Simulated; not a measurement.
# Ga4H12O12: results and run times by method

Ga4H12O12 has 28 atoms, and is taken here as neutral and with spin multiplicity 1. A run at the RPA@PBE/def2-SVP level (356 basis functions) needed 7.5 s, on one NVIDIA H100 GPU and 2 threads of an AMD EPYC 7R13 (Zen 3), building on an earlier run. Every run below took under ten seconds.

Neighbour distances: Ga–Ga 2.92 to 3.01 Å, Ga–O 1.78 to 2.10 Å, O–H 0.96 to 1.00 Å. Single points, run with an electronic-structure code. Settings: no search from other starts. Each one ran with one NVIDIA H100 GPU and 2 threads of an AMD EPYC 7R13 (Zen 3).

| Method | Basis | Energy (hartree) | Correlation energy (hartree) | HOMO–LUMO gap (eV) | Dipole (D) | Wall time | Notes |
| --- | --- | --- | --- | --- | --- | --- | --- |
| PBE-D4 | def2-SVP (356 functions) | −8606.11479 | – | 4.04 | – | 4.1 s | started from an earlier run |
| r²SCAN-D4 | def2-TZVP (636 functions) | −8609.86412 | – | 4.82 | 3.18 | 6.0 s | density fitting; started from an earlier run; also forces |
| HF | 6-31G (240 functions) | −8597.41010 | – | 13.82 | – | 5.5 s |  |
| B3LYP-D4 | 6-31G (240 functions) | −8608.60923 | – | 5.60 | – | 6.5 s |  |
| PBE0-D4 | def2-SVP (356 functions) | −8606.27694 | – | 6.72 | – | 6.5 s | started from an earlier run |
| ωB97M-V | def2-TZVP (636 functions) | −8609.65253 | – | 10.82 | – | 8.0 s | density fitting; started from an earlier run |
| MP2 | def2-SVP (356 functions) | −8600.35701 | −3.15703 | – | – | 4.8 s | 48 frozen orbitals; started from an earlier run |
| RPA@PBE | def2-SVP (356 functions) | −8601.52583 | −4.57176 | – | – | 7.5 s | 48 frozen orbitals; started from an earlier run |

No ratio to PBE-D4/def2-SVP is drawn for the higher levels, because of different settings or a start from an earlier run.

The RPA@PBE/def2-SVP run was launched with `dft run in.yaml --threads 2 --pin off --events-out ev --progress --plain --max-ram 32768MiB --backend cuda --devices 0, --max-vram 18GiB`.

Each time is the wall time of a single run on a host shared with other jobs, which makes it rough. Other jobs may have used the GPU too. The times of the program are those of a development build of December 2026. The results hold for the settings shown, and need not be converged.
